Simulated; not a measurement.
# The cost of calculations on C3H4CaLi

C3H4CaLi (SMILES [CH2]1[LiH]23[CH]4[Ca]2[C]143) has 9 atoms, and is taken here as neutral and with spin multiplicity 2. A run at the r²SCAN-D4/def2-SVP level (95 basis functions) finished in 5.1 s, on 2 threads of an Arm Neoverse V1. Every run below took under ten seconds.

Neighbour distances include: Ca–C 2.48 to 2.82 Å, Li–Ca 2.82 Å, C–C 1.27 to 1.33 Å, Li–C 2.17 to 2.46 Å. Single points, computed with an electronic-structure code. Settings: unrestricted. Each run used 2 threads of an Arm Neoverse V1.

| Method | Basis | Energy (hartree) | Wall time | Notes |
| --- | --- | --- | --- | --- |
| r²SCAN-D4 | def2-SVP (95 functions) | −801.42729 | 5.1 s | no search from other starts |
| HF | STO-3G (37 functions) | −791.71592 | 0.56 s |  |

No ratio is drawn from the two times, since the runs differ in settings.

The r²SCAN-D4/def2-SVP run was launched with `dft run input.yaml --threads 2 --pin off --max-ram 4350MiB --events-out events.jsonl --progress --plain --runs-dir runs`.

Times are wall-clock times, each measured once on a host shared with other jobs, which makes it rough. The times of the program are those of a development build of December 2026. Unless noted, its times include a search for a lower state from other starts. Results belong to these settings; their convergence is not shown here.
